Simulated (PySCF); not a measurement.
The cost of calculations on Al2F3

Al2F3 has 5 atoms, and is taken here with a charge of +1 and with spin multiplicity 1. An NMR calculation at the PBE0/pcSseg-1 level (99 basis functions) needed 3.2 s in PySCF, on 1 thread of an Arm Neoverse V2.

Neighbour distances: Al–F 1.63 to 1.99 Å. NMR calculation, computed with PySCF 2.14.0 (with in-house routines). Settings: pcSseg-1 (99 functions); density fitting. PBE0 took 3.2 s on 1 thread of an Arm Neoverse V2. Result: HOMO–LUMO gap 6.48 eV.

The geometry is the same as above. Single point, run with PySCF 2.14.0 (with in-house routines). Settings: def2-TZVP (167 functions); density fitting. ωB97X-D3(BJ) took 3.9 s on 1 thread of an Arm Neoverse V2. Result: energy −784.54980 hartree, HOMO–LUMO gap 10.73 eV.

Times are wall-clock times, each measured once on a host shared with other jobs, which makes it rough. Results belong to these settings; their convergence is not shown here.
